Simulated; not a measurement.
# Timings for C5H7N3O: r²SCAN, CCSD(T) and more

C5H7N3O (SMILES Cc1nn(C)nc1C=O) has 16 atoms, and is taken here as neutral and with spin multiplicity 1. A run at the CCSD(T)/def2-SVP level (161 basis functions) finished in 71 s, on 4 threads of an Arm Neoverse V2. Every run below took under five minutes.

Neighbour distances include: C–O 1.21 Å, N–N 1.30 to 1.32 Å, C–N 1.33 to 1.44 Å, C–C 1.42 to 1.48 Å. Single points, run with an electronic-structure code. Each one ran with 4 threads of an Arm Neoverse V2.
- MP2 (def2-TZVPP, 377 functions; 9 frozen orbitals): 17 s; energy −433.39163 hartree, correlation energy −1.64423 hartree
- CCSD(T) (def2-SVP, 161 functions; 9 frozen orbitals): 71 s; energy −432.69273 hartree, correlation energy −1.43682 hartree

No ratio is drawn from the two times, since the runs differ in settings.

Another geometry was used too. Neighbour distances include: C–O 1.20 Å, N–N 1.30 to 1.32 Å, C–N 1.32 to 1.43 Å, C–C 1.42 to 1.48 Å. Single point, computed with an electronic-structure code. Settings: def2-SVP (161 functions); no search from other starts. r²SCAN-D4 took 2.4 s on 4 threads of an Arm Neoverse V2. Result: energy −433.63072 hartree.

The CCSD(T)/def2-SVP run was launched with `dft run input.yaml --threads 4 --pin off --max-ram 7830MiB --events-out events.jsonl --progress --plain --runs-dir runs`.

Each time is the wall time of a single run on a host shared with other jobs, which makes it rough. The program was a development build of December 2026, and later builds may differ in speed. Unless noted, its times include a search for a lower state from other starts. Results belong to these settings; their convergence is not shown here.
